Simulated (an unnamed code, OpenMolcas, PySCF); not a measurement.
# SiH3: results and run times by method

SiH3 (SMILES [SiH3-]) has 4 atoms, and is taken here with a charge of −1 and with spin multiplicity 3, which need not be its ground state. A run at the CCSD(T)/cc-pVTZ level (76 basis functions) needed 18 s in the unnamed code, on 1 thread of an Arm Neoverse V2.

Neighbour distances: Si–H 1.55 Å. Single points, run with the unnamed code. Settings: unrestricted.

| Method | Basis | Energy (hartree) | Correlation energy (hartree) | Wall time | Hardware | Notes |
| --- | --- | --- | --- | --- | --- | --- |
| BLYP | cc-pVTZ (76 functions) | −291.12153 | – | 37 s | 1 thread, Arm Neoverse V2 |  |
| PBE | cc-pVTZ (76 functions) | −290.97885 | – | 27 s | 1 thread, Arm Neoverse V2 |  |
| r²SCAN | cc-pVTZ (76 functions) | −291.10962 | – | 43 s | 1 thread, Arm Neoverse V2 |  |
| HF | cc-pVTZ (76 functions) | −290.51167 | – | 5.4 s | 1 thread, Arm Neoverse V2 |  |
| B3LYP | cc-pVTZ (76 functions) | −291.15995 | – | 26 s | 1 thread, Arm Neoverse V2 |  |
| HSE06 | cc-pVTZ (76 functions) | −291.00203 | – | 32 s | 1 thread, Arm Neoverse V2 |  |
| ωB97M-V | cc-pVTZ (76 functions) | −291.08780 | – | 2.2 min | 1 thread, Arm Neoverse V2 |  |
| B2PLYP | cc-pVTZ (76 functions) | −290.99996 | – | 39 s | 1 thread, Arm Neoverse V2 | 5 frozen orbitals |
| MP2 | cc-pVTZ (76 functions) | −290.64105 | −0.12938 | 7.8 s | 1 thread, Arm Neoverse V2 | 5 frozen orbitals |
| RPA@PBE | cc-pVTZ (76 functions) | −290.78845 | −0.29356 | 34 s | 1 thread, Arm Neoverse V2 | 5 frozen orbitals |
| CCSD(T) | cc-pVTZ (76 functions) | −290.67394 | −0.16226 | 18 s | 1 thread, Arm Neoverse V2 | 5 frozen orbitals |
| CCSDT | 6-31G (19 functions) | −290.49047 | −0.07054 | 0.95 s | 1 thread, Intel Xeon Platinum 8488C (Sapphire Rapids) | 5 frozen orbitals |
| CCSDT(Q) | 6-31G (19 functions) | −290.49049 | −0.07057 | 1.1 s | 1 thread, Intel Xeon Platinum 8488C (Sapphire Rapids) | 5 frozen orbitals |
| CCSDTQ | 6-31G (19 functions) | −290.49050 | −0.07058 | 19 s | 1 thread, Intel Xeon Platinum 8488C (Sapphire Rapids) | 5 frozen orbitals |
| full CI | 3-21G (19 functions) | −288.99365 | – | 4.2 s | 1 thread, Intel Xeon Platinum 8488C (Sapphire Rapids) | 5 frozen orbitals |

No ratio to PBE/cc-pVTZ is drawn for the higher levels, because of different hardware or settings or searches for a lower state. The highest filled level lies above zero in at least one run, where the extra charge is then held only by the finite basis. MP2/cc-pVTZ gives 80 % of the correlation energy of CCSD(T)/cc-pVTZ.

The geometry is the same as above. Single points, run with PySCF 2.14.0. Settings: 6-31G (19 functions); unrestricted. Hardware for each run: 1 thread of an Arm Neoverse V2.

| Method | Energy (hartree) | Correlation energy (hartree) | Notes |
| --- | --- | --- | --- |
| PBE | −290.90483 | – |  |
| r²SCAN | −291.03371 | – |  |
| B3LYP | −291.08209 | – |  |
| B2PLYP | −290.89121 | – | 5 frozen orbitals |
| MP2 | −290.46889 | −0.04896 | 5 frozen orbitals |
| CISD | −290.48685 | −0.06693 | 5 frozen orbitals |
| CCSD(T) | −290.48999 | −0.07007 | 5 frozen orbitals |
| CCSDT | −290.49047 | −0.07054 | 5 frozen orbitals |

The highest filled level lies above zero in at least one run, where the extra charge is then held only by the finite basis. CCSDT lies 0.48 millihartree below CCSD(T).

The geometry is the same as above. Single points, run with OpenMolcas 26.06. Settings: cc-pVTZ (76 functions). Hardware for each run: 1 thread of an AMD EPYC 7R43 (Zen 3).

| Method | Energy (hartree) | Notes |
| --- | --- | --- |
| PBE | −290.97885 | unrestricted |
| r²SCAN | −291.10964 | unrestricted |
| HF | −290.51167 | unrestricted |
| PBE0 | −291.00922 | unrestricted |
| CCSD(T) | −290.67391 | 5 frozen orbitals; restricted open-shell |

The highest filled level lies above zero in at least one run, where the extra charge is then held only by the finite basis.

The CCSD(T)/cc-pVTZ (unnamed code) run was launched with `dft run input.yaml --threads 1 --pin off --max-ram 3480MiB --events-out events.jsonl --progress --plain --runs-dir runs`.

Times are wall-clock times, each measured once on a shared host, where other jobs can slow it. The times of the unnamed code are those of a development build of December 2026. Unless noted, its times include a search for a lower state from other starts. Results belong to these settings; their convergence is not shown here.
